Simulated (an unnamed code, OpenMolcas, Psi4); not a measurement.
# BH2Cl: results and run times by method

BH2Cl has 4 atoms, and is taken here with a charge of +1 and with spin multiplicity 2. A run at the CCSDT(Q)/cc-pVTZ level (92 basis functions) took 26 s in the unnamed code, on one NVIDIA H100 GPU and 2 threads of an AMD EPYC 7R13 (Zen 3).

Neighbour distances: B–Cl 1.73 Å, B–H 1.19 Å. Single points, computed with the unnamed code.

| Method | Basis | Energy (hartree) | Correlation energy (hartree) | Wall time | Hardware | Notes |
| --- | --- | --- | --- | --- | --- | --- |
| PBE | cc-pVTZ (92 functions) | −485.64790 | – | 8.0 s | 1 × NVIDIA H100 + 2 threads, AMD EPYC 7R13 (Zen 3) | unrestricted |
| revPBE | cc-pVTZ (92 functions) | −485.79538 | – | 9.5 s | 1 × NVIDIA H100 + 2 threads, AMD EPYC 7R13 (Zen 3) | unrestricted |
| r²SCAN | cc-pVTZ (92 functions) | −485.83014 | – | 7.5 s | 1 × NVIDIA H100 + 2 threads, AMD EPYC 7R13 (Zen 3) | unrestricted |
| HF | cc-pVTZ (92 functions) | −485.00429 | – | 1.9 s | 1 thread, AMD EPYC 7R13 (Zen 3) | unrestricted |
| B3LYP | cc-pVTZ (92 functions) | −485.90113 | – | 4.6 s | 1 × NVIDIA H100 + 2 threads, AMD EPYC 7R13 (Zen 3) | unrestricted |
| PBE0 | cc-pVTZ (92 functions) | −485.68596 | – | 6.0 s | 1 × NVIDIA H100 + 2 threads, AMD EPYC 7R13 (Zen 3) | unrestricted |
| ωB97M-V | cc-pVTZ (92 functions) | −485.83078 | – | 8.0 s | 1 × NVIDIA H100 + 2 threads, AMD EPYC 7R13 (Zen 3) | unrestricted |
| B2PLYP | cc-pVTZ (92 functions) | −485.71671 | – | 7.5 s | 1 × NVIDIA H100 + 2 threads, AMD EPYC 7R13 (Zen 3) | 6 frozen orbitals; unrestricted |
| RPA@PBE | cc-pVTZ (92 functions) | −485.47465 | −0.50638 | 9.5 s | 1 × NVIDIA H100 + 2 threads, AMD EPYC 7R13 (Zen 3) | 6 frozen orbitals; unrestricted |
| CCSD(T) | cc-pVTZ (92 functions) | −485.31069 | −0.30640 | 9.0 s | 1 × NVIDIA H100 + 2 threads, AMD EPYC 7R13 (Zen 3) | 6 frozen orbitals; unrestricted |
| CCSD(T) | def2-QZVPP (187 functions) | −485.34045 | −0.32886 | 20 s | 4 threads, Arm Neoverse V2 | 6 frozen orbitals; unrestricted |
| CCSDT(Q) | cc-pVTZ (92 functions) | −485.31307 | −0.30878 | 26 s | 1 × NVIDIA H100 + 2 threads, AMD EPYC 7R13 (Zen 3) | 6 frozen orbitals; unrestricted |
| CCSDTQ | cc-pVDZ (42 functions) | −485.21809 | −0.24412 | 98 s | 1 × NVIDIA H100 + 2 threads, AMD EPYC 7R13 (Zen 3) | 6 frozen orbitals; restricted open-shell |

No ratio to PBE/cc-pVTZ is drawn for the higher levels, because of different hardware or settings or searches for a lower state. CCSDT(Q)/cc-pVTZ lies 2.38 millihartree below CCSD(T)/cc-pVTZ. The T1 diagnostic reaches 0.052, so coupled cluster is less dependable here than usual.

Neighbour distances: B–Cl 1.73 Å, B–H 1.19 Å. Single points, computed with Psi4 1.11. Settings: def2-TZVP (80 functions); unrestricted. Hardware for each run: 1 thread of an Intel Xeon 6975P-C (Granite Rapids).

| Method | Energy (hartree) | Correlation energy (hartree) | Notes |
| --- | --- | --- | --- |
| PBE | −485.64222 | – | also forces |
| HF | −484.99685 | – | also forces |
| TPSSh | −485.89915 | – |  |
| DSD-PBEP86 | −485.48254 | – | 6 frozen orbitals; density fitting for correlation |
| MP2 | −485.24496 | −0.24811 | 6 frozen orbitals |
| MP3 | −485.27872 | −0.28187 | 6 frozen orbitals |
| CCSD(T) | −485.29860 | −0.30175 | 6 frozen orbitals |

MP2 gives 82 % of the correlation energy of CCSD(T). The T1 diagnostic reaches 0.062, so coupled cluster is less dependable here than usual.

The geometry is the same as just above. Single points, computed with the unnamed code. Settings: unrestricted.

| Method | Basis | Energy (hartree) | Wall time | Hardware | Notes |
| --- | --- | --- | --- | --- | --- |
| PBE | def2-TZVP (80 functions) | −485.64222 | 3.6 s | 1 thread, Arm Neoverse V2 |  |
| full CI | STO-3G (16 functions) | −479.82280 | 0.54 s | 1 thread, Arm Neoverse V1 | 6 frozen orbitals |

No cost ratio is given, since the runs differ in hardware and settings.

The geometry is the same as just above. Single points, computed with OpenMolcas 26.06. Settings: def2-TZVP (80 functions). Each one ran with 1 thread of an AMD EPYC 7R43 (Zen 3).

| Method | Energy (hartree) | Notes |
| --- | --- | --- |
| PBE | −485.64222 | unrestricted |
| r²SCAN | −485.82411 | unrestricted |
| HF | −484.99685 | unrestricted |
| PBE0 | −485.67949 | unrestricted |
| CCSD(T) | −485.29860 | 6 frozen orbitals; restricted open-shell |

The CCSDT(Q)/cc-pVTZ run was launched with `dft run in.yaml --threads 2 --pin off --events-out ev --progress --plain --max-ram 24576MiB --backend cuda --devices 0, --max-vram 18GiB`.

Times are wall-clock times, each measured once on a host shared with other jobs, which makes it rough. Other jobs may have used the GPU too. The times of the unnamed code are those of a development build of December 2026. Unless noted, its times include a search for a lower state from other starts. The results hold for the settings shown, and need not be converged.
